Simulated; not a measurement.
# Timings for ZrHg2: PBEsol and r²SCAN

The system is a crystal of composition ZrHg2. A relaxation of cell and atoms at the r²SCAN level (3 atoms, 12×12×12 k mesh) finished in 2.9 min, on 1 thread of an Intel Xeon Platinum 8259CL (Cascade Lake).

Starting cell: 3 atoms, space group P6/mmm, edges of 4.742, 4.742 and 3.438 Å, angles of 90°, 90° and 120°, 22.32 Å³ per atom. Relaxation of cell and atoms, run with an electronic-structure code. Settings: plane waves to 500 eV with PAW; a 12×12×12 k mesh; no spin polarisation. r²SCAN took 2.9 min on 1 thread of an Intel Xeon Platinum 8259CL (Cascade Lake). Result: relaxed volume 21.07 Å³/atom, no gap.

Starting cell: 3 atoms, space group P6/mmm, edges of 4.731, 4.731 and 3.320 Å, angles of 90°, 90° and 120°, 21.45 Å³ per atom. Relaxation of cell and atoms, run with an electronic-structure code. Settings: plane waves to 420 eV with PAW; a 12×12×12 k mesh; no spin polarisation. PBEsol took 66 s on 1 thread of an Intel Xeon Platinum 8488C (Sapphire Rapids). Result: relaxed volume 20.43 Å³/atom, no gap.

The r²SCAN run was launched with `dft run input.yaml --threads 1 --pin off --max-ram 2560MiB --backend cpu --events-out ev --progress --plain --runs-dir out`.

Times are wall-clock times, each measured once on a host shared with other jobs, which makes it rough. The program was a development build of December 2026, and later builds may differ in speed. Results belong to these settings; their convergence is not shown here.
